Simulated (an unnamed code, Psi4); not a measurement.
# CHAuO at 7 levels of theory: results, times and hardware

CHAuO has 4 atoms, and is taken here with a charge of −1 and with spin multiplicity 2. A run at the CCSD(T)/def2-TZVPD level (129 basis functions) took 61 s in the unnamed code, on 4 threads of an Arm Neoverse V2, building on an earlier run.

Neighbour distances: Au–C 1.97 Å, C–O 1.13 Å, Au–H 1.61 Å. Single points, run with the unnamed code. Settings: def2-TZVPD (129 functions); unrestricted; core potential. Each run used 4 threads of an Arm Neoverse V2.

| Method | Energy (hartree) | Correlation energy (hartree) | Wall time | Notes |
| --- | --- | --- | --- | --- |
| PBE-D4 | −249.65797 | – | 5.0 s | no search from other starts; started from an earlier run |
| r²SCAN-D4 | −249.73950 | – | 6.5 s | no search from other starts; started from an earlier run |
| PBE0-D4 | −249.60154 | – | 67 s |  |
| CCSD(T) | −248.98648 | −0.84791 | 61 s | 2 frozen orbitals; no search from other starts; started from an earlier run |

No ratio to PBE-D4 is drawn for r²SCAN-D4, PBE0-D4 or CCSD(T), because of different settings or a start from an earlier run. The highest filled level lies above zero in at least one run, where the extra charge is then held only by the finite basis.

Another geometry was used too. Neighbour distances: Au–C 1.89 Å, C–O 1.14 Å, Au–H 1.45 Å. Single points, run with Psi4 1.11. Settings: unrestricted; core potential.

| Method | Basis | Energy (hartree) | Correlation energy (hartree) | Hardware | Notes |
| --- | --- | --- | --- | --- | --- |
| revM06-L | def2-TZVP (108 functions) | −249.52787 | – | 1 thread, Intel Xeon 6975P-C (Granite Rapids) | also forces |
| DSD-PBEP86 | def2-SVPD (86 functions) | −249.01422 | – | 1 thread, Intel Xeon Platinum 8375C (Ice Lake) | 2 frozen orbitals; density fitting for correlation |
| MP3 | def2-SVPD (86 functions) | −248.64177 | −0.67912 | 1 thread, Intel Xeon Platinum 8375C (Ice Lake) | 2 frozen orbitals |

No ratio to revM06-L/def2-TZVP is drawn for DSD-PBEP86/def2-SVPD or MP3/def2-SVPD, since the runs differ in hardware and settings. The highest filled level lies above zero in at least one run, where the extra charge is then held only by the finite basis.

The CCSD(T)/def2-TZVPD run was launched with `dft run in.yaml --threads 4 --pin off --events-out ev --progress --plain --max-ram 3916MiB`.

Times are wall-clock times, each measured once on a host shared with other jobs, which makes it rough. The unnamed code was a development build of December 2026, and later builds may differ in speed. Unless noted, its times include a search for a lower state from other starts. The results hold for the settings shown, and need not be converged.
